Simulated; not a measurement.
# C9H14BrN at 8 levels of theory: results, times and hardware

C9H14BrN (SMILES CCCC[n+]1ccccc1.[Br-]) has 25 atoms, and is taken here as neutral and with spin multiplicity 1. A run at the MP2/def2-SVP level (242 basis functions) took 12 s, on 4 threads of an Arm Neoverse V1, building on an earlier run.

Neighbour distances: C–N 1.37 to 1.47 Å, C–C 1.37 to 1.53 Å, C–H 1.09 to 1.11 Å. No bond of normal length joins C9H14N and Br, which come within 2.49 Å. Single points, run with an electronic-structure code. Settings: no search from other starts. Hardware for each run: 4 threads of an Arm Neoverse V1.

| Method | Basis | Energy (hartree) | Correlation energy (hartree) | HOMO–LUMO gap (eV) | Dipole (D) | Wall time | Notes |
| --- | --- | --- | --- | --- | --- | --- | --- |
| PBE-D4 | def2-TZVP (442 functions) | −2979.53449 | – | 2.45 | – | 12 s | started from an earlier run |
| r²SCAN-D4 | def2-TZVP (442 functions) | −2980.18617 | – | 2.71 | 6.72 | 25 s | started from an earlier run; also forces |
| HF | 6-31G (145 functions) | −2975.29020 | – | 9.39 | – | 2.9 s |  |
| PBE0-D4 | def2-TZVP (442 functions) | −2979.66629 | – | 4.10 | 6.88 | 41 s | started from an earlier run; also forces |
| r²SCAN0-D4 | def2-TZVP (442 functions) | −2980.14060 | – | 4.28 | – | 33 s | started from an earlier run |
| r²SCANh-D4 | def2-TZVP (442 functions) | −2980.16687 | – | 3.34 | – | 36 s | started from an earlier run |
| B2GP-PLYP | 6-31G* (200 functions) | −3004.15603 | – | – | – | 7.0 s | 19 frozen orbitals; scalar-relativistic |
| MP2 | def2-SVP (242 functions) | −2976.83566 | −1.63395 | – | – | 12 s | 19 frozen orbitals; started from an earlier run |

No ratio to PBE-D4/def2-TZVP is drawn for the higher levels, because of different settings or a start from an earlier run.

The MP2/def2-SVP run was launched with `dft run in.yaml --threads 4 --pin off --events-out ev --progress --plain --max-ram 6963MiB`.

Times are wall-clock times, each measured once on a shared host, where other jobs can slow it. The times of the program are those of a development build of December 2026. Results belong to these settings; their convergence is not shown here.
